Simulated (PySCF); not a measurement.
# How long does PBE0 take for C5H10F2O?

C5H10F2O (SMILES CCC(OC)C(F)F) has 18 atoms, and is taken here as neutral and with spin multiplicity 1. An NMR calculation at the PBE0/pcSseg-1 level (186 basis functions) took 60 s in PySCF, on 1 thread of an Intel Xeon at 2.5 GHz. Every run below took under five minutes.

Neighbour distances: C–F 1.35 Å, C–O 1.40 Å, C–C 1.52 Å, C–H 1.10 to 1.11 Å. TDDFT calculation with polarisability, run with PySCF 2.14.0 (with in-house routines). Settings: def2-SVPD (249 functions); density fitting; continuum solvent, chloroform. CAM-B3LYP (6 singlets) took 2.0 min on 1 thread of an Intel Xeon at 2.5 GHz. Result: lowest singlet excitation 7.65 eV, HOMO–LUMO gap 10.65 eV.

The geometry is the same as above. NMR calculation, computed with PySCF 2.14.0 (with in-house routines). Settings: pcSseg-1 (186 functions); density fitting; continuum solvent, dichloromethane. PBE0 took 60 s on 1 thread of an Intel Xeon at 2.5 GHz. Result: mean C shielding 123.9 ppm, mean H shielding 28.80 ppm, HOMO–LUMO gap 9.31 eV.

Times are wall-clock times, each measured once on a host shared with other jobs, which makes it rough. Results belong to these settings; their convergence is not shown here.
